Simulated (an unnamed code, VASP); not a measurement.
# The cost of calculations on Si2As3

The system is a crystal of composition Si2As3. A run at the r²SCAN level (5 atoms, 12×12×12 k mesh) took 86 s in the unnamed code, on 1 thread of an Intel Xeon at 2.5 GHz (Skylake/Cascade Lake).

Starting cell: 5 atoms, space group R-3m, edges of 8.441 Å, angles of 25.3°, 19.36 Å³ per atom. Relaxation of cell and atoms, run with VASP 6.6.1. Settings: plane waves to 500 eV with PAW (As, Si); a 5×5×5 k mesh; no spin polarisation; PBE. Result: relaxed volume 18.48 Å³/atom, no gap.

Another cell: 5 atoms, space group R-3m, edges of 8.176 Å, angles of 26.1°, 18.68 Å³ per atom. Single point with forces and stress, run with the unnamed code. Settings: plane waves to 500 eV with PAW; a 12×12×12 k mesh; no spin polarisation. r²SCAN took 86 s on 1 thread of an Intel Xeon at 2.5 GHz (Skylake/Cascade Lake). Result: no gap, pressure −1.9 GPa, largest force 0.214 eV/Å.

The r²SCAN run was launched with `dft run input.yaml --threads 1 --pin off --max-ram 2560MiB --backend cpu --events-out ev --progress --plain --runs-dir out`.

Each time is the wall time of a single run on a shared host, where other jobs can slow it. The times of the unnamed code are those of a development build of December 2026. The results hold for the settings shown, and need not be converged.
